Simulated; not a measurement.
# What PBE and CCSD(T) cost for As2P

As2P has 3 atoms, and is taken here as neutral and with spin multiplicity 4, which need not be its ground state. A run at the CCSD(T)/def2-TZVPP level (138 basis functions) took 20 s, on 4 threads of an Arm Neoverse V2, building on an earlier run. Every run below took under a minute.

Neighbour distances: As–As 2.56 Å, As–P 2.22 Å. Single points, run with an electronic-structure code. Settings: unrestricted; no search from other starts. Each run used 4 threads of an Arm Neoverse V2.

| Method | Basis | Energy (hartree) | Correlation energy (hartree) | Wall time | Notes |
| --- | --- | --- | --- | --- | --- |
| PBE-D4 | def2-TZVP (133 functions) | −4812.24690 | – | 1.6 s | started from an earlier run |
| r²SCAN-D4 | def2-TZVP (133 functions) | −4813.02032 | – | 5.5 s | started from an earlier run |
| HF | STO-3G (45 functions) | −4755.43755 | – | 0.40 s |  |
| HSE06-D4 | def2-TZVP (133 functions) | −4812.39264 | – | 3.1 s | started from an earlier run |
| PBE0-D4 | def2-TZVP (133 functions) | −4812.39515 | – | 4.2 s | started from an earlier run |
| r²SCAN0-D4 | def2-TZVP (133 functions) | −4812.98711 | – | 8.5 s | started from an earlier run |
| PBE-QIDH | def2-TZVP (133 functions) | −4811.64857 | – | 4.9 s | 23 frozen orbitals; started from an earlier run |
| MP2 | def2-TZVP (133 functions) | −4809.71941 | −0.60503 | 2.3 s | 23 frozen orbitals; started from an earlier run |
| RPA@PBE | def2-TZVP (133 functions) | −4809.99867 | −0.94041 | 2.2 s | 23 frozen orbitals; started from an earlier run |
| CCSD(T) | def2-TZVPP (138 functions) | −4809.76551 | −0.65107 | 20 s | 23 frozen orbitals; started from an earlier run |

No ratio to PBE-D4/def2-TZVP is drawn for the higher levels, because of different settings or a start from an earlier run.

The CCSD(T)/def2-TZVPP run was launched with `dft run in.yaml --threads 4 --pin off --events-out ev --progress --plain --max-ram 3916MiB`.

Times are wall-clock times, each measured once on a shared host, where other jobs can slow it. The times of the program are those of a development build of December 2026. Results belong to these settings; their convergence is not shown here.
